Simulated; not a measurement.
# How long does HSE06 take for LiSi47C48H?

The system is a supercell of composition LiSi47C48H with a charge of −2 per cell. A run at the HSE06 level (97 atoms, 1×1×1 shifted k mesh) took 9.3 min, on 8 threads of an AMD EPYC (Zen 3), building on an earlier run. Every run below took under ten minutes.

Cell: 97 atoms, edges of 10.718, 10.718 and 10.129 Å, angles of 90°, 90° and 120°, 10.39 Å³ per atom. Single points with forces, computed with an electronic-structure code. Settings: no spin polarisation. Each run used 8 threads of an AMD EPYC (Zen 3).
- PBE (plane waves to 420 eV with PAW (an earlier set); 2×2×2 shifted mesh; started from an earlier run; also populations and analysis of states): 2.1 min; gap 1.95 eV, largest force 0.038 eV/Å
- r²SCAN (plane waves to 500 eV with PAW (an earlier set); 1×1×1 shifted mesh): 41 s; gap 2.53 eV, largest force 0.442 eV/Å
- HSE06 (plane waves to 420 eV with PAW (an earlier set); 1×1×1 shifted mesh; started from an earlier run; also populations and analysis of states): 9.3 min; gap 3.10 eV, largest force 0.379 eV/Å

No ratio to PBE is drawn for r²SCAN or HSE06, since the runs differ in settings.

The HSE06 run was launched with `dft run input.yaml --threads 8 --pin off --max-ram 19783MiB --backend cpu --events-out ev --progress --plain --runs-dir out`.

Times are wall-clock times, each measured once on a shared host, where other jobs can slow it. The times of the program are those of a development build of December 2026. Gaps lie between the cell's highest filled and lowest empty level on the k mesh. The results hold for the settings shown, and need not be converged.
